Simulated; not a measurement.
# The cost of calculations on CH3CdCl

CH3CdCl has 6 atoms, and is taken here as neutral and with spin multiplicity 1. A run at the CCSD(T)/def2-TZVPP level (171 basis functions) finished in 25 s, on 4 threads of an Intel Xeon Platinum 8488C (Sapphire Rapids), building on an earlier run. Every run below took under a minute.

Neighbour distances: Cd–Cl 2.29 Å, Cd–C 2.09 Å, C–H 1.09 Å. Single points, run with an electronic-structure code. Settings: no search from other starts; core potential. Each one ran with 4 threads of an Intel Xeon Platinum 8488C (Sapphire Rapids).

| Method | Basis | Energy (hartree) | Correlation energy (hartree) | HOMO–LUMO gap (eV) | Wall time | Notes |
| --- | --- | --- | --- | --- | --- | --- |
| LDA | def2-TZVP (126 functions) | −665.78439 | – | 5.26 | 0.45 s | started from an earlier run |
| PBE-D4 | def2-TZVP (126 functions) | −667.71123 | – | 5.30 | 0.70 s | started from an earlier run |
| B97M-V | def2-TZVP (126 functions) | −667.82630 | – | 5.76 | 2.5 s | started from an earlier run |
| r²SCAN-D4 | def2-TZVP (126 functions) | −667.95408 | – | 5.92 | 1.4 s | started from an earlier run |
| HF | def2-TZVP (126 functions) | −666.05020 | – | 12.44 | 0.50 s | started from an earlier run |
| HSE06-D4 | def2-TZVP (126 functions) | −667.73411 | – | 6.70 | 1.1 s | started from an earlier run |
| LC-ωPBE | def2-TZVP (126 functions) | −667.82292 | – | 12.15 | 0.85 s | started from an earlier run |
| r²SCANh-D4 | def2-TZVP (126 functions) | −667.93603 | – | 6.71 | 1.4 s | started from an earlier run |
| PBE-QIDH | def2-SVP (78 functions) | −667.21406 | – | – | 0.55 s | 6 frozen orbitals |
| MP2 | def2-TZVP (126 functions) | −666.92351 | −0.87330 | – | 0.65 s | 6 frozen orbitals; started from an earlier run |
| RPA@PBE | def2-TZVP (126 functions) | −667.27751 | −1.26990 | – | 1.3 s | 6 frozen orbitals; started from an earlier run |
| CCSD(T) | def2-TZVPP (171 functions) | −667.17314 | −1.12053 | – | 25 s | 6 frozen orbitals; started from an earlier run |

No ratio to PBE-D4/def2-TZVP is drawn for the higher levels, because of different settings or a start from an earlier run.

The CCSD(T)/def2-TZVPP run was launched with `dft run in.yaml --threads 4 --pin off --events-out ev --progress --plain --max-ram 3916MiB`.

Times are wall-clock times, each measured once on a host shared with other jobs, which makes it rough. The times of the program are those of a development build of December 2026. Results belong to these settings; their convergence is not shown here.
